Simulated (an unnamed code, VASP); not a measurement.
# The cost of calculations on Zn2Se2

The system is an interface cell of composition Zn2Se2. A run at the HSE06 level (4 atoms, 4×4×2 k mesh) finished in the unnamed code, on one NVIDIA GB300 GPU and 8 threads of an Arm Neoverse V2.

Cell: 4 atoms, edges of 4.299, 4.299 and 5.053 Å, angles of 90°. Single points with forces, populations and analysis of states, run with the unnamed code. Settings: a 4×4×2 k mesh; no spin polarisation. Each run used one NVIDIA GB300 GPU and 8 threads of an Arm Neoverse V2.
- r²SCAN (plane waves to 500 eV with PAW): gap 1.34 eV
- HSE06 (plane waves to 420 eV with PAW): gap 1.87 eV

Another structure of this composition: 4 atoms, edges of 3.983, 3.983 and 5.633 Å, angles of 90°. Single points with forces and stress, computed with VASP 6.6.1. Settings: no spin polarisation.
- PBEsol (plane waves to 400 eV with PAW (Se, Zn); 6×6×4 mesh): 32 s with 1 MPI rank on an Intel Xeon Platinum 8481C (Sapphire Rapids); gap 1.24 eV
- r²SCAN (plane waves to 440 eV with PAW (Se, Zn); 4×4×2 mesh; also fields on a grid): 2.8 min with 1 MPI rank on an Intel Xeon Platinum 8481C (Sapphire Rapids); gap 1.94 eV
- HSE06 (plane waves to 400 eV with PAW (Se, Zn); 4×4×2 mesh): 17 min with 1 MPI rank on an Intel Xeon Platinum 8375C (Ice Lake); gap 2.49 eV

No ratio to PBEsol is drawn for r²SCAN or HSE06, since the runs differ in hardware or settings. The times of r²SCAN and HSE06 include a first step with PBE, which took 30 s and 15 s. A busy host probably lengthened the run of r²SCAN.

Each step of the HSE06 (VASP) run was launched with `mpirun -np 1 vasp_std > vasp.out`.

Each time is the wall time of a single run on a host shared with other jobs, which makes it rough. The unnamed code was a development build of December 2026. Gaps lie between the cell's highest filled and lowest empty level on the k mesh. Results belong to these settings; their convergence is not shown here.
